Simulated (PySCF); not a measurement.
# Timings for C5H8F3N: HCTH407 and PBE0

C5H8F3N (SMILES FC(F)(F)C1CCCN1) has 17 atoms, and is taken here as neutral and with spin multiplicity 1. An NMR calculation at the PBE0/STO-3G level (53 basis functions) finished in 5.3 s in PySCF, on 1 thread of an Arm Neoverse V2.

Neighbour distances include: C–F 1.34 Å, C–N 1.45 Å, C–C 1.53 to 1.54 Å, N–H 1.01 Å. NMR calculations, computed with PySCF 2.14.0 (with in-house routines). Settings: density fitting. Each run used 1 thread of an Arm Neoverse V2.

| Method | Basis | Mean C shielding (ppm) | Mean H shielding (ppm) | HOMO–LUMO gap (eV) | Wall time |
| --- | --- | --- | --- | --- | --- |
| HCTH407 | pcseg-1 (166 functions) | 127.3 | 29.41 | 5.74 | 29 s |
| PBE0 | STO-3G (53 functions) | 184.4 | 31.56 | 11.71 | 5.3 s |

No ratio is drawn from the two times, since the runs differ in settings.

Each time is the wall time of a single run on a shared host, where other jobs can slow it. The results hold for the settings shown, and need not be converged.
